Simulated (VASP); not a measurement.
# Timings for W2Ge5: PBE and r²SCAN

The system is a crystal of composition W2Ge5. A run at the r²SCAN level (7 atoms, 12×12×4 k mesh) took 20 min in VASP, with 1 MPI rank on an Intel Xeon.

Cell: 7 atoms, space group P-3m1, edges of 4.013, 4.013 and 9.743 Å, angles of 90°, 90° and 120°, 19.41 Å³ per atom. Single points with forces and stress, computed with VASP 6.6.1. Settings: no spin polarisation.

| Method | Basis | k mesh | Gap (eV) | Pressure (GPa) | Largest force (eV/Å) | Wall time | Hardware |
| --- | --- | --- | --- | --- | --- | --- | --- |
| PBE | PAW (Ge_d, W_sv), 500 eV | 6×6×2 | none | 0.2 | 0.075 | 90 s | 1 MPI rank, AMD EPYC (Zen 5) |
| r²SCAN | PAW (Ge_d, W_sv), 550 eV | 12×12×4 | none | −3.0 | 0.190 | 20 min | 1 MPI rank, Intel Xeon |

No ratio is drawn from the two times, since the runs differ in hardware and settings. The time of r²SCAN includes a first step with PBE, which took 6.7 min.

Each step of the r²SCAN run was launched with `mpirun -np 1 vasp_std > vasp.out`.

Each time is the wall time of a single run on a host shared with other jobs, which makes it rough. The results hold for the settings shown, and need not be converged.
